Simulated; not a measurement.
# What PBEsol and HSE06 cost for Na32SbF31

The system is a supercell of composition Na32SbF31 with a charge of −1 per cell. A run at the HSE06 level (64 atoms, 1×1×1 shifted k mesh) took 33 s, on one NVIDIA H100 GPU and 4 threads of an AMD EPYC 7R13 (Zen 3). Every run below took under a minute.

Cell: 64 atoms, edges of 9.260 Å, angles of 90°, 12.41 Å³ per atom. Single point with forces, populations and analysis of states, computed with an electronic-structure code. Settings: plane waves to 420 eV with PAW; a 1×1×1 shifted k mesh; spin-polarised; symmetry off. HSE06 took 33 s on one NVIDIA H100 GPU and 4 threads of an AMD EPYC 7R13 (Zen 3). Result: gap 1.46 eV, largest force 0.070 eV/Å, net moment 1.00 μB.

Starting cell: 64 atoms, edges of 9.260 Å, angles of 90°, 12.41 Å³ per atom. Its atoms' positions may differ from those above. Relaxation of the atoms, run with an electronic-structure code. Further output: populations and fields on a grid. Settings: plane waves to 420 eV with PAW; a 1×1×1 shifted k mesh; spin-polarised; symmetry off. PBEsol took 18 s on one NVIDIA H100 GPU and 4 threads of an AMD EPYC 7R13 (Zen 3). Result: gap 0.34 eV, net moment 1.00 μB.

The HSE06 run was launched with `dft run in.yaml --threads 4 --pin off --max-ram 42750MiB --runs-dir r --events-out ev --progress --plain --backend cuda --devices 0, --max-vram 37GiB`.

Times are wall-clock times, each measured once on a host shared with other jobs, which makes it rough. Other jobs may have used the GPU too. The times of the program are those of a development build of December 2026. With spin, its times can include a search for a lower state. Gaps lie between the cell's highest filled and lowest empty level on the k mesh. The results hold for the settings shown, and need not be converged.
